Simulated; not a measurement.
# How long does CCSD(T) take for Pt2H2?

Pt2H2 has 4 atoms, and is taken here with a charge of +1 and with spin multiplicity 2. A run at the CCSD(T)/def2-TZVPP level (140 basis functions) needed 4.9 min, on 4 threads of an Arm Neoverse V2, building on an earlier run.

Neighbour distances: Pt–Pt 2.44 Å, Pt–H 1.51 Å. Single points, run with an electronic-structure code. Settings: unrestricted; core potential. Hardware for each run: 4 threads of an Arm Neoverse V2.

| Method | Basis | Energy (hartree) | Correlation energy (hartree) | Wall time | Notes |
| --- | --- | --- | --- | --- | --- |
| PBE-D4 | def2-TZVP (92 functions) | −239.66043 | – | 3.0 s | no search from other starts; started from an earlier run |
| r²SCAN-D4 | def2-TZVP (92 functions) | −239.66838 | – | 7.0 s | no search from other starts; started from an earlier run |
| PBE0-D4 | def2-TZVP (92 functions) | −239.53590 | – | 6.0 s |  |
| CCSD(T) | def2-TZVPP (140 functions) | −238.87483 | −1.17084 | 4.9 min | no frozen orbitals; no search from other starts; started from an earlier run |

No ratio to PBE-D4/def2-TZVP is drawn for r²SCAN-D4/def2-TZVP, PBE0-D4/def2-TZVP or CCSD(T)/def2-TZVPP, because of different settings or a start from an earlier run. ⟨S²⟩ of the unrestricted determinant reaches 1.27, against 0.75 for a pure spin state. The T1 diagnostic reaches 0.089, so coupled cluster is less dependable here than usual.

The CCSD(T)/def2-TZVPP run was launched with `dft run in.yaml --threads 4 --pin off --events-out ev --progress --plain --max-ram 3916MiB`.

Times are wall-clock times, each measured once on a host shared with other jobs, which makes it rough. The times of the program are those of a development build of December 2026. Unless noted, its times include a search for a lower state from other starts. Results belong to these settings; their convergence is not shown here.
